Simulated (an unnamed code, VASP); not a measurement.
# Timings for CsMgPH12O10: PBE and r²SCAN

The system is a periodic cell of composition CsMgPH12O10. A run at the r²SCAN level (50 atoms, 4×4×2 k mesh) needed 3.5 min in VASP, on one NVIDIA H100 GPU and 4 MPI ranks on an AMD EPYC 7R13 (Zen 3).

Starting cell: 50 atoms, space group P6_3mc, edges of 6.910, 6.910 and 11.933 Å, angles of 90°, 90° and 120°, 9.87 Å³ per atom. Relaxation of the atoms, computed with the unnamed code. Further output: populations and field gradients. Settings: plane waves to 420 eV with PAW; a 4×4×2 k mesh; no spin polarisation. PBE result: gap 5.07 eV.

Cell: 50 atoms, space group P6_3mc, edges of 6.910, 6.910 and 11.933 Å, angles of 90°, 90° and 120°, 9.87 Å³ per atom. Single point with forces, stress and field gradients, computed with VASP 6.6.1. Settings: plane waves to 580 eV with PAW (Cs_sv, H, Mg, O, P); a 4×4×2 k mesh; no spin polarisation. r²SCAN took 3.5 min on one NVIDIA H100 GPU and 4 MPI ranks on an AMD EPYC 7R13 (Zen 3). Result: gap 5.59 eV, pressure −2.5 GPa, largest force 0.717 eV/Å.

The forces show that the atoms are well away from equilibrium. The time of r²SCAN includes a first step with PBE, which took 85 s. A busy host probably lengthened the run of r²SCAN.

Each step of the r²SCAN run was launched with `mpirun -np 4 vasp_std > vasp.out`.

Times are wall-clock times, each measured once on a host shared with other jobs, which makes it rough. Other jobs may have used the GPU too. The unnamed code was a development build of December 2026. Gaps are read on the k mesh, which can miss the band edges. The results hold for the settings shown, and need not be converged.
